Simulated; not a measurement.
The cost of calculations on CH2NaPSn

CH2NaPSn has 6 atoms, and is taken here as neutral and with spin multiplicity 1. A run at the CCSD(T)/def2-TZVP level (162 basis functions) needed 68 s, on 2 threads of an Arm Neoverse V2. Every run below took under five minutes.

Neighbour distances include: Sn–P 2.41 Å, Sn–C 2.31 Å, Na–P 2.59 Å, C–P 1.94 Å. Single points, run with an electronic-structure code. Settings: core potential. Hardware for each run: 2 threads of an Arm Neoverse V2.

Method   Basis                       Energy (hartree)  Correlation energy (hartree)  HOMO–LUMO gap (eV)  Dipole (D)  Wall time  Notes
PBE0     def2-TZVPD (189 functions)  −757.00965        –                             2.96                8.03        6.6 s      also forces
CCSD(T)  def2-TZVP (162 functions)   −755.83296        −0.85520                      –                   –           68 s       11 frozen orbitals

No ratio is drawn from the two times, since the runs differ in settings.

The CCSD(T)/def2-TZVP run was launched with:
    dft run input.yaml --threads 2 --pin off --max-ram 4350MiB --events-out events.jsonl --progress --plain --runs-dir runs

Each time is the wall time of a single run on a host shared with other jobs, which makes it rough. The program was a development build of December 2026, and later builds may differ in speed. Unless noted, its times include a search for a lower state from other starts. Results belong to these settings; their convergence is not shown here.
